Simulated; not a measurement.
# C2H10AlBSi at 12 levels of theory: results, times and hardware

C2H10AlBSi (SMILES B[CH2][Al]([CH3])[SiH3]) has 15 atoms, and is taken here as neutral and with spin multiplicity 1. A run at the CCSD(T)/def2-TZVPP level (317 basis functions) needed 11 min, on 4 threads of an AMD EPYC 7B13 (Zen 3).

Neighbour distances include: Al–Si 2.46 Å, Al–C 1.95 to 2.00 Å, B–C 1.50 Å, Si–H 1.49 Å. Single points, run with an electronic-structure code. Each run used 4 threads of an AMD EPYC 7B13 (Zen 3).

| Method | Basis | Energy (hartree) | Correlation energy (hartree) | HOMO–LUMO gap (eV) | Dipole (D) | Wall time | Notes |
| --- | --- | --- | --- | --- | --- | --- | --- |
| LDA | def2-TZVPP (317 functions) | −635.73127 | – | 3.42 | – | 1.7 s |  |
| revPBE-D4 | def2-TZVPP (317 functions) | −638.92892 | – | 3.62 | – | 2.4 s |  |
| B97M-V | def2-TZVPP (317 functions) | −638.92987 | – | 3.96 | – | 9.5 s |  |
| r²SCAN-D4 | def2-TZVPP (317 functions) | −638.92282 | – | 4.00 | 2.00 | 5.0 s | also forces |
| HF | def2-SVPD (188 functions) | −636.84665 | – | – | – | 0.90 s |  |
| BHLYP-D4 | def2-TZVPP (317 functions) | −638.99686 | – | 7.23 | – | 4.1 s |  |
| HSE06-D4 | def2-TZVPP (317 functions) | −638.65544 | – | 4.64 | – | 4.1 s |  |
| PBE0-D4 | def2-TZVPP (317 functions) | −638.67650 | – | 5.40 | – | 4.1 s |  |
| PBE-QIDH | def2-TZVPP (317 functions) | −638.47765 | – | – | – | 7.0 s | 13 frozen orbitals |
| MP2 | def2-QZVPP (611 functions) | −637.87206 | −0.70980 | – | – | 32 s | 13 frozen orbitals |
| RPA@PBE | def2-TZVPP (317 functions) | −638.31499 | −1.23133 | – | – | 7.5 s | 13 frozen orbitals |
| CCSD(T) | def2-TZVPP (317 functions) | −637.90824 | −0.76696 | – | – | 11 min | 13 frozen orbitals |

At the same numerical settings on the same kind of machine, PBE-QIDH/def2-TZVPP took about 4.2 times as long as LDA/def2-TZVPP, RPA@PBE/def2-TZVPP about 4.5 times and CCSD(T)/def2-TZVPP about 400 times. No ratio to LDA/def2-TZVPP is drawn for r²SCAN-D4/def2-TZVPP or MP2/def2-QZVPP, since the runs differ in settings.

The CCSD(T)/def2-TZVPP run was launched with `dft run in.yaml --threads 4 --pin off --events-out ev --progress --plain --max-ram 10444MiB`.

Each time is the wall time of a single run on a host shared with other jobs, which makes it rough. The program was a development build of December 2026, and later builds may differ in speed. Unless noted, its times include a search for a lower state from other starts. The results hold for the settings shown, and need not be converged.
